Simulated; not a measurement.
# How long does r²SCAN take for CH6SnZn?

CH6SnZn has 9 atoms, and is taken here as neutral and with spin multiplicity 1. A run at the r²SCAN-D4/def2-SVP level (101 basis functions) finished in 2.1 s, on 2 threads of an Intel Xeon Platinum 8259CL (Cascade Lake). Every run below took under ten seconds.

Neighbour distances: Zn–Sn 2.48 Å, Sn–H 1.79 Å, C–H 1.08 to 1.09 Å. No bond of normal length joins CH4 and ZnSnH2, which come within 2.66 Å. Single points, computed with an electronic-structure code. Hardware for each run: 2 threads of an Intel Xeon Platinum 8259CL (Cascade Lake).

| Method | Basis | Energy (hartree) | HOMO–LUMO gap (eV) | Wall time | Notes |
| --- | --- | --- | --- | --- | --- |
| r²SCAN-D4 | def2-SVP (101 functions) | −2035.11240 | 2.44 | 2.1 s | no search from other starts; core potential |
| HF | STO-3G (56 functions) | −7761.36772 | – | 6.6 s |  |

No cost ratio is given, since the runs differ in settings.

The r²SCAN-D4/def2-SVP run was launched with `dft run input.yaml --threads 2 --pin off --max-ram 4350MiB --events-out events.jsonl --progress --plain --runs-dir runs`.

Each time is the wall time of a single run on a shared host, where other jobs can slow it. The program was a development build of December 2026, and later builds may differ in speed. Unless noted, its times include a search for a lower state from other starts. The results hold for the settings shown, and need not be converged.
